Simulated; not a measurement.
# What PBEsol and HSE06 cost for Ta23NO60

The system is a supercell of composition Ta23NO60. A run at the HSE06 level (84 atoms, 1×1×1 k mesh) finished in 2.1 min, on 8 threads of an Intel Xeon 6975P-C (Granite Rapids), building on an earlier run. Every run below took under five minutes.

Cell: 84 atoms, edges of 13.272, 13.272 and 10.709 Å, angles of 90°, 90° and 50.9°, 17.42 Å³ per atom. Single points with forces, run with an electronic-structure code. Settings: a 1×1×1 k mesh; no spin polarisation. Each one ran with 8 threads of an Intel Xeon 6975P-C (Granite Rapids).

| Method | Basis | Gap (eV) | Largest force (eV/Å) | Wall time | Notes |
| --- | --- | --- | --- | --- | --- |
| PBEsol | PAW (an earlier set), 420 eV | 2.64 | 0.021 | 4.5 s | started from an earlier run |
| r²SCAN | PAW (an earlier set), 500 eV | 2.94 | 0.380 | 20 s |  |
| HSE06 | PAW (an earlier set), 420 eV | 4.05 | 1.216 | 2.1 min | started from an earlier run; also populations and analysis of states |

No ratio to PBEsol is drawn for r²SCAN or HSE06, since the runs differ in settings. From PBEsol to HSE06 the gap goes from 2.64 to 4.05 eV.

The HSE06 run was launched with `dft run input.yaml --threads 8 --pin off --max-ram 19783MiB --backend cpu --events-out ev --progress --plain --runs-dir out`.

Each time is the wall time of a single run on a shared host, where other jobs can slow it. The times of the program are those of a development build of December 2026. Gaps lie between the cell's highest filled and lowest empty level on the k mesh. Results belong to these settings; their convergence is not shown here.
